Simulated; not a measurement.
C4H2F3N: results and run times by method

C4H2F3N (SMILES N=CC#CC(F)(F)F) has 10 atoms, and is taken here as neutral and with spin multiplicity 1. A run at the r²SCAN-D4/def2-SVP level (122 basis functions) took 1.6 s, on 2 threads of an Intel Xeon at 2.7 GHz.

Neighbour distances include: C–F 1.34 Å, C–N 1.26 Å, C–C 1.20 to 1.46 Å, N–H 1.02 Å. Single points, computed with an electronic-structure code. Each run used 2 threads of an Intel Xeon at 2.7 GHz.

Method     Basis                     Energy (hartree)  Wall time  Notes
r²SCAN-D4  def2-SVP (122 functions)  −507.18506        1.6 s      no search from other starts
HF         STO-3G (42 functions)     −498.50452        0.31 s

No cost ratio is given, since the runs differ in settings.

The r²SCAN-D4/def2-SVP run was launched with:
    dft run input.yaml --threads 2 --pin off --max-ram 4350MiB --events-out events.jsonl --progress --plain --runs-dir runs

Times are wall-clock times, each measured once on a host shared with other jobs, which makes it rough. The times of the program are those of a development build of December 2026. Unless noted, its times include a search for a lower state from other starts. The results hold for the settings shown, and need not be converged.
